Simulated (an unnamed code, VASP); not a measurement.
# PtB2: PBE and r²SCAN

The system is a crystal of composition PtB2. A relaxation of cell and atoms at the r²SCAN level (3 atoms, 14×14×14 k mesh) finished in 27 s in the unnamed code, on 1 thread of an Arm Neoverse V2.

Starting cell: 3 atoms, space group Fm-3m, edges of 3.625 Å, angles of 60°, 11.23 Å³ per atom. Relaxation of cell and atoms, run with the unnamed code. Further output: fields on a grid. Settings: plane waves to 500 eV with PAW; a 14×14×14 k mesh; no spin polarisation. r²SCAN took 27 s on 1 thread of an Arm Neoverse V2. Result: relaxed volume 10.91 Å³/atom, no gap.

Starting cell: 3 atoms, space group Fm-3m, edges of 3.671 Å, angles of 60°, 11.66 Å³ per atom. Relaxation of cell and atoms, computed with VASP 6.6.1. Settings: plane waves to 600 eV with PAW (B, Pt); a 6×6×6 k mesh; no spin polarisation; PBE. Result: relaxed volume 10.99 Å³/atom, no gap.

The r²SCAN run was launched with `dft run input.yaml --threads 1 --pin off --max-ram 2560MiB --backend cpu --events-out ev --progress --plain --runs-dir out`.

Times are wall-clock times, each measured once on a host shared with other jobs, which makes it rough. The unnamed code was a development build of December 2026, and later builds may differ in speed. Results belong to these settings; their convergence is not shown here.
